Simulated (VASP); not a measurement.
# Timings for FeSbO2F2: PBE and r²SCAN

The system is a crystal of composition FeSbO2F2. A run at the r²SCAN level (12 atoms, 2×2×2 k mesh) needed 11 min in VASP, with 1 MPI rank on an AMD EPYC (Zen 5).

Cell: 12 atoms, space group C2/c, edges of 6.452, 6.452 and 5.500 Å, angles of 77.2°, 77.2° and 45.2°, 13.15 Å³ per atom. Single points with forces, stress and populations, run with VASP 6.6.1. Settings: a 2×2×2 k mesh; spin-polarised. Hardware for each run: 1 MPI rank on an AMD EPYC (Zen 5).
- PBE (plane waves to 600 eV with PAW (F, Fe, O, Sb)): 3.7 min; gap 0.62 eV, pressure 5.1 GPa, largest force 0.720 eV/Å
- r²SCAN (plane waves to 660 eV with PAW (F, Fe, O, Sb)): 11 min; gap 1.09 eV, pressure −0.2 GPa, largest force 0.303 eV/Å

No cost ratio is given, since the runs differ in settings. The time of r²SCAN includes a first step with PBE, which took 3.4 min.

Each step of the r²SCAN run was launched with `mpirun -np 1 vasp_std > vasp.out`.

Each time is the wall time of a single run on a shared host, where other jobs can slow it. Gaps are read on the k mesh, which can miss the band edges. Results belong to these settings; their convergence is not shown here.
